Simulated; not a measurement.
# What r²SCAN and CCSD(T) cost for C4H6BNO

C4H6BNO (SMILES NC1=CC=CB1O) has 13 atoms, and is taken here as neutral and with spin multiplicity 1. A run at the CCSD(T)/def2-SVP level (128 basis functions) took 11 s, on 2 threads of an Intel Xeon 6975P-C (Granite Rapids).

Neighbour distances include: C–N 1.36 Å, B–O 1.36 Å, C–C 1.37 to 1.48 Å, B–C 1.55 to 1.62 Å. Single points, computed with an electronic-structure code. Each run used 2 threads of an Intel Xeon 6975P-C (Granite Rapids).

| Method | Basis | Energy (hartree) | Correlation energy (hartree) | Wall time | Notes |
| --- | --- | --- | --- | --- | --- |
| MP2 | def2-TZVPP (301 functions) | −310.26594 | −1.16523 | 8.4 s | 7 frozen orbitals |
| CCSD(T) | def2-SVP (128 functions) | −309.77958 | −1.02973 | 11 s | 7 frozen orbitals |

No cost ratio is given, since the runs differ in settings.

Another geometry was used too. Neighbour distances include: C–N 1.37 Å, B–O 1.33 Å, C–C 1.35 to 1.46 Å, B–C 1.56 to 1.61 Å. Single point, run with an electronic-structure code. Settings: def2-SVP (128 functions); no search from other starts. r²SCAN-D4 took 1.3 s on 2 threads of an Intel Xeon 6975P-C (Granite Rapids). Result: energy −310.47265 hartree, HOMO–LUMO gap 1.85 eV.

The CCSD(T)/def2-SVP run was launched with `dft run input.yaml --threads 2 --pin off --max-ram 5220MiB --events-out events.jsonl --progress --plain --runs-dir runs`.

Times are wall-clock times, each measured once on a host shared with other jobs, which makes it rough. The program was a development build of December 2026, and later builds may differ in speed. Unless noted, its times include a search for a lower state from other starts. The results hold for the settings shown, and need not be converged.
